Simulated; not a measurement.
# C2HFMgO at 2 levels of theory: results, times and hardware

C2HFMgO (SMILES O=C=[CH][Mg][F]) has 6 atoms, and is taken here as neutral and with spin multiplicity 1. A run at the CCSD(T)/def2-TZVP level (162 basis functions) needed 1.9 min, on 2 threads of an Intel Xeon at 2.5 GHz (Skylake/Cascade Lake).

Neighbour distances include: Mg–F 1.76 Å, Mg–C 2.03 Å, C–O 1.17 Å, C–C 1.31 Å. Single points, run with an electronic-structure code. Each run used 2 threads of an Intel Xeon at 2.5 GHz (Skylake/Cascade Lake).
- PBE0 (def2-TZVPD, 198 functions; also forces): 13 s; energy −451.74423 hartree, HOMO–LUMO gap 5.43 eV, dipole 1.84 D
- CCSD(T) (def2-TZVP, 162 functions; 5 frozen orbitals): 1.9 min; energy −451.40855 hartree, correlation energy −1.02345 hartree

No cost ratio is given, since the runs differ in settings.

The CCSD(T)/def2-TZVP run was launched with `dft run input.yaml --threads 2 --pin off --max-ram 4350MiB --events-out events.jsonl --progress --plain --runs-dir runs`.

Times are wall-clock times, each measured once on a shared host, where other jobs can slow it. The program was a development build of December 2026, and later builds may differ in speed. Unless noted, its times include a search for a lower state from other starts. The results hold for the settings shown, and need not be converged.
